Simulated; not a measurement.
# How long does CCSD(T) take for CH8Ge2O2Si?

CH8Ge2O2Si (SMILES O[SiH2][GeH]1[CH2][O][GeH2]1) has 14 atoms, and is taken here as neutral and with spin multiplicity 1. A run at the CCSD(T)/def2-SVP level (164 basis functions) took 72 s, on 4 threads of an Arm Neoverse V1. Every run below took under five minutes.

Neighbour distances include: Ge–Ge 2.42 Å, Ge–Si 2.38 Å, Ge–O 1.85 Å, Ge–C 2.02 Å. Single points, computed with an electronic-structure code. Each run used 4 threads of an Arm Neoverse V1.

| Method | Basis | Energy (hartree) | Correlation energy (hartree) | Wall time | Notes |
| --- | --- | --- | --- | --- | --- |
| MP2 | def2-TZVPP (343 functions) | −4633.33007 | −1.29185 | 14 s | 26 frozen orbitals |
| CCSD(T) | def2-SVP (164 functions) | −4632.31316 | −1.14590 | 72 s | 26 frozen orbitals |

No ratio is drawn from the two times, since the runs differ in settings.

Another geometry was used too. Neighbour distances include: Ge–Ge 2.44 Å, Ge–Si 2.37 Å, Ge–O 1.82 Å, Ge–C 2.02 Å. Single point, run with an electronic-structure code. Settings: def2-SVP (164 functions); no search from other starts. r²SCAN-D4 took 3.3 s on 4 threads of an Arm Neoverse V1. Result: energy −4635.99082 hartree.

The CCSD(T)/def2-SVP run was launched with `dft run input.yaml --threads 4 --pin off --max-ram 7830MiB --events-out events.jsonl --progress --plain --runs-dir runs`.

Each time is the wall time of a single run on a host shared with other jobs, which makes it rough. The times of the program are those of a development build of December 2026. Unless noted, its times include a search for a lower state from other starts. Results belong to these settings; their convergence is not shown here.
